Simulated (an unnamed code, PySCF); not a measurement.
# C5H8F2: results and run times by method

C5H8F2 (SMILES CC(=CF)C(C)F) has 15 atoms, and is taken here as neutral and with spin multiplicity 1.

Neighbour distances: C–F 1.35 to 1.38 Å, C–C 1.32 to 1.53 Å, C–H 1.08 to 1.10 Å. Single points, run with the unnamed code. Hardware for each run: 4 threads of an Arm Neoverse V1.
- r²SCAN-D4 (def2-SVP, 138 functions; no search from other starts): 1.8 s; energy −394.50469 hartree
- HF (STO-3G, 43 functions): 0.16 s; energy −387.72917 hartree

No cost ratio is given, since the runs differ in settings.

Neighbour distances: C–F 1.35 to 1.38 Å, C–C 1.32 to 1.53 Å, C–H 1.08 to 1.10 Å. NMR calculation, run with PySCF 2.14.0 (with in-house routines). Settings: def2-SVP (138 functions); density fitting; continuum solvent, methanol; HSE06. Result: mean C shielding 119.0 ppm, mean H shielding 29.12 ppm, HOMO–LUMO gap 6.88 eV.

The r²SCAN-D4/def2-SVP run was launched with `dft run input.yaml --threads 4 --pin off --max-ram 7830MiB --events-out events.jsonl --progress --plain --runs-dir runs`.

Times are wall-clock times, each measured once on a host shared with other jobs, which makes it rough. The unnamed code was a development build of December 2026, and later builds may differ in speed. Unless noted, its times include a search for a lower state from other starts. The results hold for the settings shown, and need not be converged.
